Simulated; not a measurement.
The cost of calculations on Si2H5OBr

Si2H5OBr (SMILES O[SiH2][SiH2]Br) has 9 atoms, and is taken here as neutral and with spin multiplicity 1. A run at the CCSD(T)/def2-TZVPP level (233 basis functions) needed 2.5 min, on 4 threads of an Arm Neoverse V1. Every run below took under five minutes.

Neighbour distances include: Si–Br 2.25 Å, Si–Si 2.35 Å, Si–O 1.65 Å, Si–H 1.48 to 1.49 Å. Single points, run with an electronic-structure code. Each one ran with 4 threads of an Arm Neoverse V1.

Method     Basis                       Energy (hartree)  Correlation energy (hartree)  HOMO–LUMO gap (eV)  Dipole (D)  Wall time  Notes
PBE-D4     def2-TZVPP (233 functions)  −3230.74328       –                             4.73                0.73        2.6 s      also forces
r²SCAN-D4  def2-TZVPP (233 functions)  −3231.40755       –                             5.29                0.80        5.5 s      also forces
PBE0-D4    def2-TZVPP (233 functions)  −3230.89339       –                             6.76                –           3.5 s
ωB97M-V    def2-TZVPP (233 functions)  −3231.29196       –                             10.60               0.92        13 s       also forces
ωB97X-V    def2-TZVPP (233 functions)  −3231.15926       –                             11.07               –           8.5 s
B2PLYP     def2-TZVPP (233 functions)  −3230.83468       –                             –                   –           5.5 s      20 frozen orbitals
MP2        def2-QZVPP (436 functions)  −3229.39676       −1.11992                      –                   –           24 s       20 frozen orbitals
CCSD(T)    def2-TZVPP (233 functions)  −3229.03742       −0.83187                      –                   –           2.5 min    20 frozen orbitals

With matching settings and hardware, r²SCAN-D4/def2-TZVPP took about 2.2 times as long as PBE-D4/def2-TZVPP, and ωB97M-V/def2-TZVPP about 4.9 times. No ratio to PBE-D4/def2-TZVPP is drawn for the other higher levels, since the runs differ in settings.

The CCSD(T)/def2-TZVPP run was launched with:
    dft run in.yaml --threads 4 --pin off --events-out ev --progress --plain --max-ram 10444MiB

Each time is the wall time of a single run on a shared host, where other jobs can slow it. The times of the program are those of a development build of December 2026. Unless noted, its times include a search for a lower state from other starts. The results hold for the settings shown, and need not be converged.
